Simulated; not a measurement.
# The cost of calculations on C2H6BO

C2H6BO has 10 atoms, and is taken here with a charge of +1 and with spin multiplicity 1. A run at the CCSD(T)/def2-TZVPP level (208 basis functions) needed 53 s, on 2 threads of an AMD EPYC 7B13 (Zen 3). Every run below took under a minute.

Neighbour distances include: B–O 1.47 Å, C–C 1.34 Å, B–C 1.51 Å, O–H 0.97 Å. Single points, run with an electronic-structure code. Settings: def2-TZVPP (208 functions). Each one ran with 2 threads of an AMD EPYC 7B13 (Zen 3).

| Method | Energy (hartree) | Correlation energy (hartree) | HOMO–LUMO gap (eV) | Wall time | Notes |
| --- | --- | --- | --- | --- | --- |
| PBE-D4 | −179.44748 | – | – | 1.6 s |  |
| r²SCAN-D4 | −179.57482 | – | – | 3.0 s |  |
| B3LYP-D4 | −179.70086 | – | – | 2.1 s |  |
| PBE0-D4 | −179.46689 | – | 6.26 | 2.2 s |  |
| ωB97M-V | −179.59892 | – | – | 6.0 s |  |
| CCSD(T) | −179.30848 | −0.71309 | – | 53 s | 4 frozen orbitals |

With matching settings and hardware, r²SCAN-D4 took about 1.9 times as long as PBE-D4, ωB97M-V about 3.7 times and CCSD(T) about 33 times.

The CCSD(T) run was launched with `dft run in.yaml --threads 2 --pin off --events-out ev --progress --plain --max-ram 4352MiB`.

Each time is the wall time of a single run on a host shared with other jobs, which makes it rough. The times of the program are those of a development build of December 2026. Unless noted, its times include a search for a lower state from other starts. Results belong to these settings; their convergence is not shown here.
